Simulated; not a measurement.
# C2H8N2Si at 11 levels of theory: results, times and hardware

C2H8N2Si (SMILES CN=C(N)[SiH3]) has 13 atoms, and is taken here as neutral and with spin multiplicity 1. A run at the CCSD(T)/def2-TZVPP level (278 basis functions) needed 3.5 min, on 4 threads of an Arm Neoverse V2. Every run below took under five minutes.

Neighbour distances include: Si–C 1.89 Å, C–N 1.28 to 1.44 Å, Si–H 1.48 to 1.49 Å, N–H 1.00 to 1.01 Å. Single points, computed with an electronic-structure code. Hardware for each run: 4 threads of an Arm Neoverse V2.

| Method | Basis | Energy (hartree) | Correlation energy (hartree) | HOMO–LUMO gap (eV) | Dipole (D) | Wall time | Notes |
| --- | --- | --- | --- | --- | --- | --- | --- |
| LDA | def2-TZVPP (278 functions) | −477.27123 | – | 4.50 | – | 1.4 s |  |
| revPBE-D4 | def2-TZVPP (278 functions) | −479.99964 | – | 4.63 | – | 2.2 s |  |
| B97M-V | def2-TZVPP (278 functions) | −479.99257 | – | 5.18 | – | 9.5 s |  |
| r²SCAN-D4 | def2-TZVPP (278 functions) | −479.94963 | – | 5.08 | 2.99 | 5.5 s | also forces |
| HSE06-D4 | def2-TZVPP (278 functions) | −479.72652 | – | 6.13 | – | 3.5 s |  |
| PBE0-D4 | def2-TZVPP (278 functions) | −479.74436 | – | 6.92 | – | 3.2 s |  |
| r²SCAN0-D4 | def2-TZVPP (278 functions) | −479.92144 | – | 7.18 | – | 5.0 s |  |
| PBE-QIDH | def2-TZVPP (278 functions) | −479.62184 | – | – | – | 6.5 s | 9 frozen orbitals |
| MP2 | def2-QZVPP (538 functions) | −479.24246 | −0.93836 | – | – | 28 s | 9 frozen orbitals |
| RPA@PBE | def2-TZVPP (278 functions) | −479.69089 | −1.46637 | – | – | 6.0 s | 9 frozen orbitals |
| CCSD(T) | def2-TZVPP (278 functions) | −479.24894 | −0.96295 | – | – | 3.5 min | 9 frozen orbitals |

On like hardware and at like settings, PBE-QIDH/def2-TZVPP took about 4.7 times as long as LDA/def2-TZVPP, RPA@PBE/def2-TZVPP about 4.3 times and CCSD(T)/def2-TZVPP about 150 times. No ratio to LDA/def2-TZVPP is drawn for r²SCAN-D4/def2-TZVPP or MP2/def2-QZVPP, since the runs differ in settings.

The CCSD(T)/def2-TZVPP run was launched with `dft run in.yaml --threads 4 --pin off --events-out ev --progress --plain --max-ram 10444MiB`.

Each time is the wall time of a single run on a host shared with other jobs, which makes it rough. The program was a development build of December 2026, and later builds may differ in speed. Unless noted, its times include a search for a lower state from other starts. Results belong to these settings; their convergence is not shown here.
